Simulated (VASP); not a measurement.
# V4P4O19: results and run times by method

The system is a supercell of composition V4P4O19. A run at the HSE06 level (27 atoms, 1×1×1 shifted k mesh) needed 2.8 min in VASP, on one NVIDIA H100 GPU and 1 MPI rank on an Intel Xeon Platinum 8481C (Sapphire Rapids).

Cell: 27 atoms, edges of 7.231, 7.011 and 7.268 Å, angles of 90°, 116.4° and 90°, 12.22 Å³ per atom. Single points with forces and stress, run with VASP 6.6.1. Settings: plane waves to 520 eV with PAW (O, P, V_sv); a 1×1×1 k mesh; no spin polarisation. Each one ran with 1 MPI rank on an Intel Xeon Platinum 8488C (Sapphire Rapids).

| Method | Pressure (GPa) | Largest force (eV/Å) | Wall time |
| --- | --- | --- | --- |
| PBEsol | 0.4 | 0.631 | 94 s |
| r²SCAN | −1.0 | 0.690 | 4.7 min |

On like hardware and at like settings, r²SCAN took about 3.0 times as long as PBEsol. The forces show that the atoms are well away from equilibrium. The time of r²SCAN includes a first step with PBE, which took 90 s.

Cell: 27 atoms, edges of 7.231, 7.011 and 7.268 Å, angles of 90°, 116.4° and 90°, 12.22 Å³ per atom. Its atoms' positions may differ from those above. Single point with forces, stress and fields on a grid, computed with VASP 6.6.1. Settings: plane waves to 520 eV with PAW (O, P, V_sv); a 1×1×1 shifted k mesh; no spin polarisation. HSE06 (PRECFOCK = Fast) took 2.8 min on one NVIDIA H100 GPU and 1 MPI rank on an Intel Xeon Platinum 8481C (Sapphire Rapids). Result: gap 2.52 eV, pressure −5.0 GPa, largest force 0.917 eV/Å.

The forces show that the atoms are well away from equilibrium. The time of HSE06 includes a first step with PBE, which took 25 s.

Each step of the HSE06 run was launched with `mpirun -np 1 vasp_std > vasp.out`.

Times are wall-clock times, each measured once on a shared host, where other jobs can slow it. Other jobs may have used the GPU too. Gaps lie between the cell's highest filled and lowest empty level on the k mesh. The 1×1×1 mesh is coarse, and a denser one would cost more. The results hold for the settings shown, and need not be converged.
